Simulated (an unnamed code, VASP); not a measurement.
# Timings for Al: PBE, HSE06 and more

The system is a periodic cell of composition Al. A run at the HSE06 level (1 atom, 1×1×1 k mesh) took 29 min in VASP, with 1 MPI rank on an Intel Xeon (Emerald Rapids).

Cell: 1 atom, edges of 14.000, 14.400 and 14.800 Å, angles of 90°. Single points with populations, run with VASP 6.6.1. Settings: a 1×1×1 k mesh; spin-polarised; symmetry off.

| Method | Basis | Gap (eV) | Net moment (μB) | Wall time | Hardware |
| --- | --- | --- | --- | --- | --- |
| PBE | PAW (Al), 520 eV | none | 1.00 | 18 min | 1 MPI rank, Intel Xeon Platinum 8259CL (Cascade Lake) |
| r²SCAN | PAW (Al), 440 eV | 0.80 | 1.00 | 11 min | 1 MPI rank, AMD EPYC (Zen 5) |
| HSE06 | PAW (Al), 400 eV | 1.15 | 1.00 | 29 min | 1 MPI rank, Intel Xeon (Emerald Rapids) |
| PBE0 | PAW (Al), 400 eV | 1.92 | 1.00 | 18 min | 1 MPI rank, Intel Xeon (Emerald Rapids) |

No ratio to PBE is drawn for r²SCAN, HSE06 or PBE0, since the runs differ in hardware and settings. The times of r²SCAN, HSE06 and PBE0 include a first step with PBE, which took 75 s, 93 s and 91 s.

The cell is the same as above. Single points, computed with the unnamed code. Settings: a 1×1×1 k mesh; spin-polarised; symmetry off.

| Method | Basis | Gap (eV) | Net moment (μB) | Notes |
| --- | --- | --- | --- | --- |
| PBE | PAW (another set), 420 eV | 0.33 | 1.00 |  |
| r²SCAN | PAW (another set), 500 eV | 0.81 | 1.00 | also fields on a grid |
| HSE06 | PAW (another set), 420 eV | 1.15 | 1.00 |  |

No ratio to PBE is drawn for r²SCAN or HSE06, because of different hardware or settings or searches for a lower state. From PBE to HSE06 the gap goes from 0.33 to 1.15 eV.

Each step of the HSE06 (VASP) run was launched with `mpirun -np 1 vasp_gam > vasp.out`.

Times are wall-clock times, each measured once on a host shared with other jobs, which makes it rough. Gaps lie between the cell's highest filled and lowest empty level on the k mesh. The results hold for the settings shown, and need not be converged.
